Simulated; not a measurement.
The cost of calculations on Sn4H2

Sn4H2 has 6 atoms, and is taken here as neutral and with spin multiplicity 1. A run at the CCSD(T)/def2-SVP level (114 basis functions) needed 22 s, on 4 threads of an Arm Neoverse V1, building on an earlier run. Every run below took under a minute.

Neighbour distances: Sn–Sn 2.78 to 3.25 Å, Sn–H 1.72 to 2.02 Å. Single points, computed with an electronic-structure code. Settings: no search from other starts; core potential; started from an earlier run. Each run used 4 threads of an Arm Neoverse V1.

Method     Basis                      Energy (hartree)  Correlation energy (hartree)  HOMO–LUMO gap (eV)  Dipole (D)  Wall time  Notes
LDA        def2-TZVP (212 functions)  −857.15438        –                             1.36                –           1.5 s
PBE-D4     def2-TZVP (212 functions)  −858.49372        –                             1.43                0.53        3.5 s      also forces
r²SCAN-D4  def2-TZVP (212 functions)  −858.80357        –                             1.70                –           6.0 s
HSE06-D4   def2-TZVP (212 functions)  −858.51013        –                             2.11                –           5.5 s
PBE0-D4    def2-TZVP (212 functions)  −858.51511        –                             2.82                –           5.5 s
PBE-QIDH   def2-TZVP (212 functions)  −857.70562        –                             –                   –           9.5 s      16 frozen orbitals
MP2        def2-TZVP (212 functions)  −855.88354        −1.27857                      –                   –           5.5 s      16 frozen orbitals
CCSD(T)    def2-SVP (114 functions)   −855.04835        −0.46884                      –                   –           22 s       16 frozen orbitals

No ratio to PBE-D4/def2-TZVP is drawn for the higher levels, since the runs differ in settings.

The CCSD(T)/def2-SVP run was launched with:
    dft run in.yaml --threads 4 --pin off --events-out ev --progress --plain --max-ram 4787MiB

Each time is the wall time of a single run on a shared host, where other jobs can slow it. The program was a development build of December 2026, and later builds may differ in speed. The results hold for the settings shown, and need not be converged.
